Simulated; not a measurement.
# Timings for Al2NH4: PBE, CCSD(T) and more

Al2NH4 has 7 atoms, and is taken here as neutral and with spin multiplicity 2. A run at the CCSD(T)/def2-TZVPP level (171 basis functions) needed 57 s, on 2 threads of an Arm Neoverse V1. Every run below took under a minute.

Neighbour distances: Al–N 1.78 to 1.79 Å, Al–H 1.58 to 1.61 Å, N–H 1.02 Å. Single points, computed with an electronic-structure code. Settings: def2-TZVPP (171 functions); unrestricted. Each one ran with 2 threads of an Arm Neoverse V1.
- PBE-D4: 2.8 s; energy −541.71255 hartree
- r²SCAN-D4: 7.0 s; energy −541.97386 hartree
- B3LYP-D4: 3.9 s; energy −542.11863 hartree
- PBE0-D4: 4.0 s; energy −541.76327 hartree
- ωB97M-V: 14 s; energy −541.99250 hartree
- CCSD(T) (11 frozen orbitals): 57 s; energy −541.07490 hartree, correlation energy −0.39812 hartree

No ratio to PBE-D4 is drawn for the higher levels, because of different settings or searches for a lower state.

The CCSD(T) run was launched with `dft run in.yaml --threads 2 --pin off --events-out ev --progress --plain --max-ram 4352MiB`.

Times are wall-clock times, each measured once on a host shared with other jobs, which makes it rough. The times of the program are those of a development build of December 2026. Unless noted, its times include a search for a lower state from other starts. Results belong to these settings; their convergence is not shown here.
